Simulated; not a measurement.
Timings for C2H6BFOSi: PBE and r²SCAN

C2H6BFOSi (SMILES BC1(F)O[SiH]1C) has 12 atoms, and is taken here as neutral and with spin multiplicity 1. A geometry optimisation at the r²SCAN-D4/STO-3G level (40 basis functions) took 4.1 min, on 1 thread of an AMD EPYC 7R43 (Zen 3). Every run below took under five minutes.

Neighbour distances at the start include: Si–O 1.73 Å, Si–C 1.82 to 1.88 Å, C–F 1.36 Å, C–O 1.32 Å. Geometry optimisations, run with an electronic-structure code.

Method     Basis                     Energy (hartree)  Dipole (D)  Wall time  Hardware                         Notes
PBE-D4     def2-SVP (118 functions)  −568.47316        2.13        80 s       4 threads, Arm Neoverse V1
r²SCAN-D4  STO-3G (40 functions)     −562.02218        4.54        4.1 min    1 thread, AMD EPYC 7R43 (Zen 3)  unrestricted

No cost ratio is given, since the runs differ in hardware and settings.

The r²SCAN-D4/STO-3G run was launched with:
    dft run input.yaml --threads 1 --pin off --max-ram 2048MiB --backend cpu --events-out ev --progress --plain --runs-dir out

Each time is the wall time of a single run on a shared host, where other jobs can slow it. The times of the program are those of a development build of December 2026. Unless noted, its times include a search for a lower state from other starts. The results hold for the settings shown, and need not be converged.
